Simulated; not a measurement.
# How long does CCSD(T) take for Tl2Cl?

Tl2Cl has 3 atoms, and is taken here with a charge of +1 and with spin multiplicity 3, which need not be its ground state. A run at the CCSD(T)/def2-TZVPP level (142 basis functions) needed 19 s, on 4 threads of an Intel Xeon 6975P-C (Granite Rapids), building on an earlier run. Every run below took under a minute.

Neighbour distances: Tl–Cl 2.63 Å. Single points, run with an electronic-structure code. Settings: unrestricted; no search from other starts; core potential; started from an earlier run. Each one ran with 4 threads of an Intel Xeon 6975P-C (Granite Rapids).

| Method | Basis | Energy (hartree) | Correlation energy (hartree) | Wall time | Notes |
| --- | --- | --- | --- | --- | --- |
| LDA | def2-TZVP (137 functions) | −803.01579 | – | 1.6 s |  |
| PBE-D4 | def2-TZVP (137 functions) | −804.88254 | – | 3.3 s |  |
| r²SCAN-D4 | def2-TZVP (137 functions) | −805.11717 | – | 4.5 s |  |
| B3LYP-D4 | def2-TZVP (137 functions) | −805.13620 | – | 5.5 s |  |
| PBE0-D4 | def2-TZVP (137 functions) | −804.83260 | – | 5.5 s |  |
| ωB97M-V | def2-TZVP (137 functions) | −804.79293 | – | 23 s |  |
| MP2 | def2-TZVP (137 functions) | −803.17426 | −0.85099 | 3.0 s | 13 frozen orbitals |
| RPA@PBE | def2-TZVP (137 functions) | −803.43916 | −1.19586 | 4.4 s | 13 frozen orbitals |
| CCSD(T) | def2-TZVPP (142 functions) | −803.17427 | −0.85099 | 19 s | 13 frozen orbitals |

No ratio to PBE-D4/def2-TZVP is drawn for the higher levels, because of different settings or a start from an earlier run.

The CCSD(T)/def2-TZVPP run was launched with `dft run in.yaml --threads 4 --pin off --events-out ev --progress --plain --max-ram 3916MiB`.

Times are wall-clock times, each measured once on a shared host, where other jobs can slow it. The times of the program are those of a development build of December 2026. Results belong to these settings; their convergence is not shown here.
